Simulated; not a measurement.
# C2H3CoN2O3: results and run times by method

C2H3CoN2O3 has 11 atoms, and is taken here as neutral and with spin multiplicity 1. A run at the RPA@PBE/def2-TZVP level (280 basis functions) took 10 s, on 4 threads of an Arm Neoverse V2, building on an earlier run. Every run below took under a minute.

Neighbour distances include: Co–N 1.61 to 2.06 Å, Co–C 1.77 Å, N–O 1.16 Å, C–O 1.15 Å. Single points, computed with an electronic-structure code. Settings: no search from other starts. Each run used 4 threads of an Arm Neoverse V2.

| Method | Basis | Energy (hartree) | Correlation energy (hartree) | HOMO–LUMO gap (eV) | Wall time | Notes |
| --- | --- | --- | --- | --- | --- | --- |
| PBE-D4 | def2-TZVP (280 functions) | −1795.58804 | – | 2.57 | 3.4 s | started from an earlier run |
| r²SCAN-D4 | def2-TZVP (280 functions) | −1796.00774 | – | 2.87 | 6.5 s | started from an earlier run |
| HF | 6-31G (96 functions) | −1791.70414 | – | 9.72 | 1.1 s |  |
| B3LYP-D4 | 6-31G (96 functions) | −1795.69381 | – | 4.30 | 2.2 s |  |
| HSE06-D4 | def2-TZVP (280 functions) | −1795.45487 | – | 4.09 | 6.5 s | started from an earlier run |
| ωB97X-V | def2-TZVP (280 functions) | −1795.86098 | – | 9.25 | 14 s | started from an earlier run |
| MP2 | def2-TZVP (280 functions) | −1794.52319 | −2.24432 | – | 45 s | 12 frozen orbitals; started from an earlier run |
| RPA@PBE | def2-TZVP (280 functions) | −1795.30263 | −3.22754 | – | 10 s | 12 frozen orbitals; started from an earlier run |

At the same numerical settings on the same kind of machine, B3LYP-D4/6-31G took about 1.9 times as long as HF/6-31G. No ratio to HF/6-31G is drawn for the other higher levels, since the runs differ in settings.

The RPA@PBE/def2-TZVP run was launched with `dft run in.yaml --threads 4 --pin off --events-out ev --progress --plain --max-ram 4787MiB`.

Each time is the wall time of a single run on a host shared with other jobs, which makes it rough. The program was a development build of December 2026, and later builds may differ in speed. Results belong to these settings; their convergence is not shown here.
